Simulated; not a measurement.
# BaSr7Sn8O24 at 2 levels of theory: results, times and hardware

The system is a periodic cell of composition BaSr7Sn8O24. A run at the r²SCAN level (40 atoms, 1×1×1 shifted k mesh) finished in 17 s, on 7 threads of an Arm Neoverse V2. Every run below took under a minute.

Starting cell: 40 atoms, space group P1, edges of 8.132 Å, angles of 90°, 13.44 Å³ per atom. Relaxation of the atoms and part of the cell, computed with an electronic-structure code. Further output: populations. Settings: plane waves to 420 eV with PAW; a 1×1×1 shifted k mesh; no spin polarisation; symmetry off. PBEsol took 41 s on 7 threads of an Arm Neoverse V2. Result: relaxed volume 13.34 Å³/atom, gap 2.99 eV.

Another cell: 40 atoms, edges of 8.112 Å, angles of 90°, 13.34 Å³ per atom. Single point with forces, populations and analysis of states, run with an electronic-structure code. Settings: plane waves to 500 eV with PAW; a 1×1×1 shifted k mesh; no spin polarisation; symmetry off. r²SCAN took 17 s on 7 threads of an Arm Neoverse V2. Result: gap 3.68 eV, largest force 0.148 eV/Å.

The r²SCAN run was launched with `dft run in.yaml --threads 7 --pin off --max-ram 13300MiB --runs-dir r --events-out ev --progress --plain`.

Times are wall-clock times, each measured once on a shared host, where other jobs can slow it. The program was a development build of December 2026, and later builds may differ in speed. Gaps are read on the k mesh, which can miss the band edges. The 1×1×1 mesh is coarse, and a denser one would cost more. The results hold for the settings shown, and need not be converged.
